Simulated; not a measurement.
# C2H3Si: results and run times by method

C2H3Si (SMILES C#C[SiH2-]) has 6 atoms, and is taken here with a charge of −1 and with spin multiplicity 3, which need not be its ground state. A run at the PBE0/def2-TZVPD level (144 basis functions) finished in 83 s, on 1 thread of an Arm Neoverse V1. Every run below took under five minutes.

Neighbour distances: Si–C 1.90 Å, C–C 1.23 Å, Si–H 1.54 Å, C–H 1.07 Å. Single point, computed with an electronic-structure code. Settings: def2-TZVPD (144 functions); unrestricted. PBE0 took 83 s on 1 thread of an Arm Neoverse V1. Result: energy −367.14090 hartree.

Another geometry was used too. Neighbour distances: Si–C 1.84 Å, C–C 1.21 Å, Si–H 1.50 Å, C–H 1.06 Å. Single point, run with an electronic-structure code. Settings: def2-SVPD (88 functions); unrestricted; no search from other starts. r²SCAN-D4 took 8.1 s on 1 thread of an Arm Neoverse V1. Result: energy −367.10222 hartree.

The PBE0/def2-TZVPD run was launched with `dft run input.yaml --threads 1 --pin off --max-ram 2610MiB --events-out events.jsonl --progress --plain --runs-dir runs`.

Times are wall-clock times, each measured once on a host shared with other jobs, which makes it rough. The times of the program are those of a development build of December 2026. Unless noted, its times include a search for a lower state from other starts. Results belong to these settings; their convergence is not shown here.
